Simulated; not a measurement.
# The cost of calculations on GaSiN2H

GaSiN2H (SMILES N#[Si][NH][Ga]) has 5 atoms, and is taken here as neutral and with spin multiplicity 1. A run at the r²SCAN-D4/def2-SVP level (83 basis functions) finished in 1.3 s, on 1 thread of an Intel Xeon 6975P-C (Granite Rapids). Every run below took under ten seconds.

Neighbour distances: Ga–N 1.98 Å, Si–N 1.56 to 1.70 Å, N–H 1.02 Å. Single points, run with an electronic-structure code. Hardware for each run: 1 thread of an Intel Xeon 6975P-C (Granite Rapids).
- r²SCAN-D4 (def2-SVP, 83 functions; no search from other starts): 1.3 s; energy −2323.86013 hartree, HOMO–LUMO gap 2.57 eV
- HF (STO-3G, 38 functions): 0.73 s; energy −2294.33697 hartree

No ratio is drawn from the two times, since the runs differ in settings.

The r²SCAN-D4/def2-SVP run was launched with `dft run input.yaml --threads 1 --pin off --max-ram 2610MiB --events-out events.jsonl --progress --plain --runs-dir runs`.

Each time is the wall time of a single run on a shared host, where other jobs can slow it. The times of the program are those of a development build of December 2026. Unless noted, its times include a search for a lower state from other starts. The results hold for the settings shown, and need not be converged.
